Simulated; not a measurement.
What PBE and PBE0 cost for AlSi5H12

AlSi5H12 has 18 atoms, and is taken here as neutral and with spin multiplicity 2. A run at the PBE0-D4/def2-SVP level (168 basis functions) finished in 9.0 s, on 4 threads of an Arm Neoverse V1. Every run below took under ten seconds.

Neighbour distances: Si–Si 2.35 to 2.36 Å, Al–Si 2.50 Å, Si–H 1.50 to 1.51 Å, Al–H 1.62 Å. Single points, run with an electronic-structure code. Settings: def2-SVP (168 functions); unrestricted; no search from other starts. Each run used 4 threads of an Arm Neoverse V1.

Method   Energy (hartree)  Wall time  Notes
LDA      −1689.53594       3.2 s      started from an earlier run
PBE-D4   −1695.61111       6.0 s      started from an earlier run
PBE0-D4  −1695.78657       9.0 s

No ratio to PBE-D4 is drawn for PBE0-D4, since the runs differ in settings.

The PBE0-D4 run was launched with:
    dft run in.yaml --threads 4 --pin off --events-out ev --progress --plain --max-ram 4787MiB

Times are wall-clock times, each measured once on a host shared with other jobs, which makes it rough. The times of the program are those of a development build of December 2026. The results hold for the settings shown, and need not be converged.
